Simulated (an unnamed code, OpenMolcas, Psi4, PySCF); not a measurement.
# What PBE and CCSD(T) cost for C2F5

C2F5 (SMILES F[C](F)C(F)(F)F) has 7 atoms, and is taken here as neutral and with spin multiplicity 2. A run at the CCSD(T)/cc-pVDZ level (98 basis functions) took 2.8 min in the unnamed code, on 1 thread of an Intel Xeon Platinum 8488C (Sapphire Rapids).

Neighbour distances: C–F 1.31 to 1.34 Å, C–C 1.51 Å. Single points, computed with the unnamed code. Settings: cc-pVDZ (98 functions); unrestricted. Each one ran with 1 thread of an Intel Xeon Platinum 8488C (Sapphire Rapids).

| Method | Energy (hartree) | Correlation energy (hartree) | Wall time | Notes |
| --- | --- | --- | --- | --- |
| PBE | −574.83063 | – | 7.8 s |  |
| SVWN5 | −571.55653 | – | 4.2 s |  |
| r²SCAN | −575.15001 | – | 15 s |  |
| HF | −572.90593 | – | 4.2 s |  |
| B3LYP | −575.37566 | – | 10 s |  |
| HSE06 | −574.81296 | – | 12 s |  |
| ωB97M-V | −575.25118 | – | 62 s |  |
| B2PLYP | −574.95044 | – | 13 s | 7 frozen orbitals |
| MP2 | −574.06160 | −1.15567 | 4.8 s | 7 frozen orbitals |
| RPA@PBE0 | −574.42188 | −1.55400 | 15 s | 7 frozen orbitals |
| CCSD(T) | −574.10557 | −1.19964 | 2.8 min | 7 frozen orbitals |

No ratio to PBE is drawn for the higher levels, because of different settings or searches for a lower state. MP2 gives 96 % of the correlation energy of CCSD(T).

The geometry is the same as above. Single points, computed with Psi4 1.11. Settings: cc-pVDZ (98 functions); unrestricted.

| Method | Energy (hartree) | Correlation energy (hartree) | Dipole (D) | Hardware | Notes |
| --- | --- | --- | --- | --- | --- |
| BLYP | −575.31335 | – | 0.38 | 1 thread, Intel Xeon 6975P-C (Granite Rapids) | also forces |
| r²SCAN | −575.15001 | – | 0.41 | 1 thread, Intel Xeon 6975P-C (Granite Rapids) | also forces |
| HF | −572.90593 | – | 0.67 | 1 thread, Intel Xeon 6975P-C (Granite Rapids) | also forces |
| PBE0 | −574.83525 | – | 0.43 | 1 thread, Intel Xeon 6975P-C (Granite Rapids) | also forces |
| DSD-PBEP86 | −574.44248 | – | – | 1 thread, Intel Xeon Platinum 8259CL (Cascade Lake) | 7 frozen orbitals; density fitting for correlation |
| MP2 | −574.06160 | −1.15567 | – | 1 thread, Intel Xeon 6975P-C (Granite Rapids) | 7 frozen orbitals |
| MP3 | −574.06404 | −1.15811 | – | 1 thread, Intel Xeon Platinum 8259CL (Cascade Lake) | 7 frozen orbitals |
| CCSD | −574.08106 | −1.17513 | – | 1 thread, Intel Xeon Platinum 8259CL (Cascade Lake) | 7 frozen orbitals |

MP2 gives 98 % of the correlation energy of CCSD.

The geometry is the same as above. Single points, computed with PySCF 2.14.0. Settings: cc-pVDZ (98 functions); unrestricted. Each run used 1 thread of an Arm Neoverse V1.

| Method | Energy (hartree) | Dipole (D) | Notes |
| --- | --- | --- | --- |
| PBE | −574.83063 | 0.37 |  |
| r²SCAN | −575.15001 | 0.41 |  |
| B3LYP | −575.37566 | 0.43 |  |
| B2PLYP | −574.95044 | – | 7 frozen orbitals |

The geometry is the same as above. Single points, computed with OpenMolcas 26.06. Settings: cc-pVDZ (98 functions); unrestricted. Hardware for each run: 1 thread of an Intel Xeon Platinum 8259CL (Cascade Lake).

| Method | Energy (hartree) | Dipole (D) | Notes |
| --- | --- | --- | --- |
| PBE | −574.83063 | 0.37 | also forces |
| r²SCAN | −575.15001 | 0.41 |  |
| HF | −572.90593 | 0.67 | also forces |
| PBE0 | −574.83525 | 0.43 | also forces |

With matching settings and hardware, PBE0 took about as long as PBE. No ratio to PBE is drawn for r²SCAN, since the runs differ in settings.

The CCSD(T) run was launched with `dft run input.yaml --threads 1 --pin off --max-ram 3480MiB --events-out events.jsonl --progress --plain --runs-dir runs`.

Each time is the wall time of a single run on a shared host, where other jobs can slow it. The times of the unnamed code are those of a development build of December 2026. Unless noted, its times include a search for a lower state from other starts. Results belong to these settings; their convergence is not shown here.
